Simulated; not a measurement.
# Timings for C4H5ClN2S: r²SCAN, CCSD(T) and more

C4H5ClN2S (SMILES SCn1ccnc1Cl) has 13 atoms, and is taken here as neutral and with spin multiplicity 1. A run at the CCSD(T)/def2-SVP level (145 basis functions) finished in 32 s, on 4 threads of an Arm Neoverse V1.

Neighbour distances include: C–Cl 1.72 Å, C–S 1.83 Å, C–N 1.30 to 1.44 Å, C–C 1.38 Å. Single points, computed with an electronic-structure code. Each one ran with 4 threads of an Arm Neoverse V1.
- MP2 (def2-TZVPP, 340 functions; 16 frozen orbitals): 11 s; energy −1121.81664 hartree, correlation energy −1.41113 hartree
- CCSD(T) (def2-SVP, 145 functions; 16 frozen orbitals): 32 s; energy −1121.03378 hartree, correlation energy −1.21929 hartree

No cost ratio is given, since the runs differ in settings.

Another geometry was used too. Neighbour distances include: C–Cl 1.69 Å, C–S 1.84 Å, C–N 1.30 to 1.42 Å, C–C 1.36 Å. Single point, run with an electronic-structure code. Settings: def2-SVP (145 functions); no search from other starts. r²SCAN-D4 took 2.3 s on 4 threads of an Arm Neoverse V1. Result: energy −1122.65035 hartree.

The CCSD(T)/def2-SVP run was launched with `dft run input.yaml --threads 4 --pin off --max-ram 7830MiB --events-out events.jsonl --progress --plain --runs-dir runs`.

Each time is the wall time of a single run on a host shared with other jobs, which makes it rough. The program was a development build of December 2026, and later builds may differ in speed. Unless noted, its times include a search for a lower state from other starts. The results hold for the settings shown, and need not be converged.
